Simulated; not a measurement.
# What RPBE and PBE-QIDH cost for C2H8BN

C2H8BN has 12 atoms, and is taken here as neutral and with spin multiplicity 3, which need not be its ground state. A run at the PBE-QIDH/def2-TZVP level (172 basis functions) needed 17 s, on 2 threads of an Arm Neoverse V1.

Neighbour distances include: C–N 1.30 to 1.45 Å, B–C 1.55 Å, N–H 1.01 Å, C–H 1.09 Å. Single point, run with an electronic-structure code. Settings: def2-SVPD (144 functions); unrestricted; density fitting. RPBE-D3(BJ)-ATM took 14 s on 2 threads of an Arm Neoverse V1. Result: energy −160.36839 hartree.

Another geometry was used too. Neighbour distances include: C–N 1.19 to 1.33 Å, B–C 1.42 Å, N–H 0.93 Å, C–H 1.00 to 1.01 Å. The geometry need not be a minimum. Single point, run with an electronic-structure code. Settings: def2-TZVP (172 functions); unrestricted. PBE-QIDH (4 frozen orbitals) took 17 s on 2 threads of an Arm Neoverse V1. Result: energy −160.12339 hartree.

The PBE-QIDH/def2-TZVP run was launched with `dft run in.yaml --threads 2 --pin off --events-out ev --progress --plain --max-ram 4352MiB`.

Times are wall-clock times, each measured once on a shared host, where other jobs can slow it. The program was a development build of December 2026, and later builds may differ in speed. Unless noted, its times include a search for a lower state from other starts. The results hold for the settings shown, and need not be converged.
